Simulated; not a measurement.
The cost of calculations on CH3BBrMg

CH3BBrMg has 7 atoms, and is taken here as neutral and with spin multiplicity 2. A run at the r²SCAN-D4/def2-SVP level (93 basis functions) took 4.2 s, on 2 threads of an Arm Neoverse V1.

Neighbour distances include: Mg–Br 2.78 Å, B–Br 1.97 Å, Mg–C 2.39 Å, Mg–B 2.13 Å. Single points, run with an electronic-structure code. Settings: unrestricted. Each run used 2 threads of an Arm Neoverse V1.

Method     Basis                    Energy (hartree)  Wall time  Notes
r²SCAN-D4  def2-SVP (93 functions)  −2838.44182       4.2 s      no search from other starts
HF         STO-3G (40 functions)    −2805.25451       0.32 s

No ratio is drawn from the two times, since the runs differ in settings. ⟨S²⟩ of the unrestricted determinant reaches 0.93, against 0.75 for a pure spin state.

The r²SCAN-D4/def2-SVP run was launched with:
    dft run input.yaml --threads 2 --pin off --max-ram 4350MiB --events-out events.jsonl --progress --plain --runs-dir runs

Times are wall-clock times, each measured once on a host shared with other jobs, which makes it rough. The program was a development build of December 2026, and later builds may differ in speed. Unless noted, its times include a search for a lower state from other starts. Results belong to these settings; their convergence is not shown here.
